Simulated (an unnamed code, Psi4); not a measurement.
Timings for CHBr2F: PBE, CCSD and more

CHBr2F has 5 atoms, and is taken here with a charge of +1 and with spin multiplicity 2. A run at the CCSD/6-31G* level (94 basis functions) needed 2.3 min in Psi4, on 1 thread of an AMD EPYC 9R45 (Zen 5).

Neighbour distances: C–Br 1.93 Å, C–F 1.34 Å, C–H 1.09 Å. Single points, computed with Psi4 1.11. Settings: 6-31G* (94 functions); unrestricted.

Method  Energy (hartree)  Correlation energy (hartree)  Wall time  Hardware                                       Notes
PBE     −5284.93678       –                             22 s       1 thread, Intel Xeon 6975P-C (Granite Rapids)  also forces
revPBE  −5285.36853       –                             21 s       1 thread, Intel Xeon 6975P-C (Granite Rapids)  also forces
M06-L   −5285.62684       –                             35 s       1 thread, Intel Xeon 6975P-C (Granite Rapids)  also forces
r²SCAN  −5285.72987       –                             30 s       1 thread, Intel Xeon 6975P-C (Granite Rapids)
HF      −5281.64872       –                             9.6 s      1 thread, Intel Xeon 6975P-C (Granite Rapids)  also forces
B3LYP   −5285.88619       –                             24 s       1 thread, Intel Xeon 6975P-C (Granite Rapids)  also forces
HSE06   −5285.07502       –                             42 s       1 thread, Intel Xeon 6975P-C (Granite Rapids)  also forces
PBE0    −5285.09928       –                             22 s       1 thread, Intel Xeon 6975P-C (Granite Rapids)  also forces
B2PLYP  −5284.92437       –                             13 s       1 thread, AMD EPYC 9R45 (Zen 5)                20 frozen orbitals; density fitting for correlation
MP2     −5282.45690       −0.80818                      7.5 s      1 thread, Intel Xeon 6975P-C (Granite Rapids)  20 frozen orbitals
MP3     −5282.45138       −0.80266                      27 s       1 thread, AMD EPYC 7R43 (Zen 3)                20 frozen orbitals
CCSD    −5282.46177       −0.81304                      2.3 min    1 thread, AMD EPYC 9R45 (Zen 5)                20 frozen orbitals

On like hardware and at like settings, M06-L took about 1.6 times as long as revPBE, and PBE0 about as long. No ratio to revPBE is drawn for some of the others, since the runs differ in hardware or settings. MP2 gives 99 % of the correlation energy of CCSD.

The geometry is the same as above. Single points, run with the unnamed code. Settings: unrestricted.

Method   Basis                    Energy (hartree)  Correlation energy (hartree)  Notes
B3LYP    6-31G* (102 functions)   −5285.90541       –
RPA@PBE  cc-pVTZ (160 functions)  −5283.73278       −1.33767                      20 frozen orbitals

The CCSD/6-31G* run was launched with:
    psi4 --qcschema chbr2f.json -n 1 --memory 2200MB

Times are wall-clock times, each measured once on a shared host, where other jobs can slow it. Results belong to these settings; their convergence is not shown here.
